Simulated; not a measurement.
# GaGeSiH4Cl at 2 levels of theory: results, times and hardware

GaGeSiH4Cl has 8 atoms, and is taken here as neutral and with spin multiplicity 1. A run at the CCSD(T)/def2-SVP level (120 basis functions) needed 16 s, on 2 threads of an Intel Xeon Platinum 8259CL (Cascade Lake).

Neighbour distances include: Ga–Ge 3.02 Å, Ge–Si 2.46 Å, Si–Cl 2.18 Å, Ge–H 1.66 Å. Single points, run with an electronic-structure code. Each one ran with 2 threads of an Intel Xeon Platinum 8259CL (Cascade Lake).

| Method | Basis | Energy (hartree) | Correlation energy (hartree) | Wall time | Notes |
| --- | --- | --- | --- | --- | --- |
| MP2 | def2-TZVPP (236 functions) | −4750.20860 | −0.78115 | 11 s | 28 frozen orbitals |
| CCSD(T) | def2-SVP (120 functions) | −4749.37025 | −0.71806 | 16 s | 28 frozen orbitals |

No cost ratio is given, since the runs differ in settings.

The CCSD(T)/def2-SVP run was launched with `dft run input.yaml --threads 2 --pin off --max-ram 4350MiB --events-out events.jsonl --progress --plain --runs-dir runs`.

Times are wall-clock times, each measured once on a shared host, where other jobs can slow it. The program was a development build of December 2026, and later builds may differ in speed. Unless noted, its times include a search for a lower state from other starts. The results hold for the settings shown, and need not be converged.
